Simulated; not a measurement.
# The cost of calculations on Hg5O5

Hg5O5 has 10 atoms, and is taken here as neutral and with spin multiplicity 3, which need not be its ground state. A run at the B3LYP-D4/def2-SVP level (230 basis functions) needed 22 s, on 4 threads of an Arm Neoverse V2, building on an earlier run. Every run below took under a minute.

Neighbour distances: Hg–Hg 2.87 to 3.13 Å, Hg–O 1.99 to 2.45 Å, O–O 1.27 to 1.45 Å. Single points, run with an electronic-structure code. Settings: def2-SVP (230 functions); unrestricted; no search from other starts; core potential. Each run used 4 threads of an Arm Neoverse V2.

| Method | Energy (hartree) | Wall time | Notes |
| --- | --- | --- | --- |
| PBE-D4 | −1142.85172 | 11 s | started from an earlier run |
| B3LYP-D4 | −1143.27647 | 22 s | started from an earlier run |
| PBE0-D4 | −1142.56822 | 25 s |  |

No ratio to PBE-D4 is drawn for B3LYP-D4 or PBE0-D4, because of different settings or a start from an earlier run.

The B3LYP-D4 run was launched with `dft run in.yaml --threads 4 --pin off --events-out ev --progress --plain --max-ram 6963MiB`.

Times are wall-clock times, each measured once on a host shared with other jobs, which makes it rough. The program was a development build of December 2026, and later builds may differ in speed. The results hold for the settings shown, and need not be converged.
